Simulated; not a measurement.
# How long does r²SCAN take for Lu2Sn2O7?

The system is a periodic cell of composition Lu2Sn2O7. A run at the r²SCAN level (22 atoms, 4×4×4 k mesh) needed 75 s, on 1 thread of an Arm Neoverse V2. Every run below took under five minutes.

Cell: 22 atoms, space group Fd-3m, edges of 7.259 Å, angles of 60°, 12.29 Å³ per atom. Single points with forces, stress, populations and field gradients, run with an electronic-structure code. Settings: a 4×4×4 k mesh; no spin polarisation. Each run used 1 thread of an Arm Neoverse V2.
- PBE (plane waves to 420 eV with PAW): 39 s; gap 2.87 eV, pressure 7.9 GPa, largest force 0.070 eV/Å
- r²SCAN (plane waves to 500 eV with PAW): 75 s; gap 3.47 eV, pressure 1.6 GPa, largest force 0.184 eV/Å

No ratio is drawn from the two times, since the runs differ in settings.

The r²SCAN run was launched with `dft run input.yaml --threads 1 --pin off --max-ram 2560MiB --backend cpu --events-out ev --progress --plain --runs-dir out`.

Each time is the wall time of a single run on a shared host, where other jobs can slow it. The program was a development build of December 2026, and later builds may differ in speed. Gaps are read on the k mesh, which can miss the band edges. Results belong to these settings; their convergence is not shown here.
